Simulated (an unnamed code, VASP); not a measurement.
# Sn10Te10 at 3 levels of theory: results, times and hardware

The system is a slab of composition Sn10Te10. A run at the HSE06 level (20 atoms, 4×4×1 k mesh) took 32 s in the unnamed code, on one NVIDIA GB200 GPU and 8 threads of an Arm Neoverse V2.

Cell: 20 atoms, edges of 4.444, 4.444 and 41.280 Å, angles of 90°. Single points with forces, populations and analysis of states, run with the unnamed code. Settings: a 4×4×1 k mesh; no spin polarisation. Each one ran with one NVIDIA GB200 GPU and 8 threads of an Arm Neoverse V2.

| Method | Basis | Gap (eV) | Largest force (eV/Å) | Wall time |
| --- | --- | --- | --- | --- |
| r²SCAN | PAW, 500 eV | 0.48 | 0.120 | 4.2 s |
| HSE06 | PAW, 420 eV | 0.57 | 0.145 | 32 s |

No cost ratio is given, since the runs differ in settings.

Another structure of this composition: 20 atoms, edges of 4.456, 4.456 and 43.358 Å, angles of 90°. Single point with forces and stress, computed with VASP 6.6.1. Settings: plane waves to 400 eV with PAW (Sn_d, Te); a 7×7×1 k mesh; no spin polarisation. PBEsol result: gap 0.30 eV, largest force 0.461 eV/Å.

The HSE06 run was launched with `dft run in.yaml --threads 8 --pin off --max-ram 118750MiB --runs-dir r --events-out ev --progress --plain --backend cuda --devices 0, --max-vram 170GiB`.

Each time is the wall time of a single run on a host shared with other jobs, which makes it rough. Other jobs may have used the GPU too. The times of the unnamed code are those of a development build of December 2026. Gaps lie between the cell's highest filled and lowest empty level on the k mesh. Results belong to these settings; their convergence is not shown here.
